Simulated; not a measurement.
# Timings for Ti5Sn3: PBE and r²SCAN

The system is a crystal of composition Ti5Sn3. A relaxation of cell and atoms at the r²SCAN level (16 atoms, 5×5×6 k mesh) finished in 2.1 min, on 6 threads of an Intel Xeon Platinum 8259CL (Cascade Lake).

Starting cell: 16 atoms, space group P6_3/mcm, edges of 8.049, 8.049 and 5.454 Å, angles of 90°, 90° and 120°, 19.13 Å³ per atom. Relaxations of cell and atoms, run with an electronic-structure code. Settings: no spin polarisation.

| Method | Basis | k mesh | Relaxed volume (Å³/atom) | Gap (eV) | Wall time | Hardware |
| --- | --- | --- | --- | --- | --- | --- |
| PBE | PAW, 420 eV | 3×3×4 | 19.26 | none | 54 s | 1 thread, Intel Xeon 6975P-C (Granite Rapids) |
| r²SCAN | PAW (an earlier set), 500 eV | 5×5×6 | 19.00 | none | 2.1 min | 6 threads, Intel Xeon Platinum 8259CL (Cascade Lake) |

No ratio is drawn from the two times, since the runs differ in hardware and settings.

The r²SCAN run was launched with `dft run input.yaml --threads 6 --pin off --max-ram 14336MiB --backend cpu --events-out ev --progress --plain --runs-dir out`.

Each time is the wall time of a single run on a host shared with other jobs, which makes it rough. The program was a development build of December 2026, and later builds may differ in speed. The results hold for the settings shown, and need not be converged.
